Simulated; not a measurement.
# C2H8GaN: results and run times by method

C2H8GaN (SMILES C[NH][GaH][CH3]) has 12 atoms, and is taken here as neutral and with spin multiplicity 1. A run at the CCSD(T)/def2-TZVPP level (253 basis functions) needed 2.1 min, on 4 threads of an AMD EPYC 7B13 (Zen 3). Every run below took under five minutes.

Neighbour distances include: Ga–N 1.82 Å, Ga–C 1.96 Å, C–N 1.44 Å, Ga–H 1.57 Å. Single points, computed with an electronic-structure code. Each run used 4 threads of an AMD EPYC 7B13 (Zen 3).

| Method | Basis | Energy (hartree) | Correlation energy (hartree) | HOMO–LUMO gap (eV) | Dipole (D) | Wall time | Notes |
| --- | --- | --- | --- | --- | --- | --- | --- |
| BLYP-D4 | def2-TZVPP (253 functions) | −2060.70958 | – | 4.18 | – | 1.7 s |  |
| revPBE-D4 | def2-TZVPP (253 functions) | −2060.53460 | – | 4.28 | – | 1.7 s |  |
| B97M-V | def2-TZVPP (253 functions) | −2060.31829 | – | 4.60 | – | 6.5 s |  |
| r²SCAN-D4 | def2-TZVPP (253 functions) | −2060.60284 | – | 4.73 | 0.77 | 3.4 s | also forces |
| HSE06-D4 | def2-TZVPP (253 functions) | −2060.27238 | – | 5.48 | – | 2.7 s |  |
| LC-ωPBE | def2-TZVPP (253 functions) | −2060.36784 | – | 11.03 | – | 2.2 s |  |
| PBE0-D4 | def2-TZVPP (253 functions) | −2060.28174 | – | 6.24 | – | 2.5 s |  |
| B2PLYP | def2-TZVPP (253 functions) | −2060.20665 | – | – | – | 4.4 s | 12 frozen orbitals |
| MP2 | def2-QZVPP (500 functions) | −2059.29156 | −1.09404 | – | – | 20 s | 12 frozen orbitals |
| RPA@PBE | def2-TZVPP (253 functions) | −2059.41519 | −1.32522 | – | – | 4.4 s | 12 frozen orbitals |
| CCSD(T) | def2-TZVPP (253 functions) | −2059.02461 | −0.87436 | – | – | 2.1 min | 12 frozen orbitals |

At the same numerical settings on the same kind of machine, B2PLYP/def2-TZVPP took about 2.7 times as long as BLYP-D4/def2-TZVPP, RPA@PBE/def2-TZVPP about 2.6 times and CCSD(T)/def2-TZVPP about 74 times. No ratio to BLYP-D4/def2-TZVPP is drawn for r²SCAN-D4/def2-TZVPP or MP2/def2-QZVPP, since the runs differ in settings.

The CCSD(T)/def2-TZVPP run was launched with `dft run in.yaml --threads 4 --pin off --events-out ev --progress --plain --max-ram 10444MiB`.

Times are wall-clock times, each measured once on a shared host, where other jobs can slow it. The program was a development build of December 2026, and later builds may differ in speed. Unless noted, its times include a search for a lower state from other starts. Results belong to these settings; their convergence is not shown here.
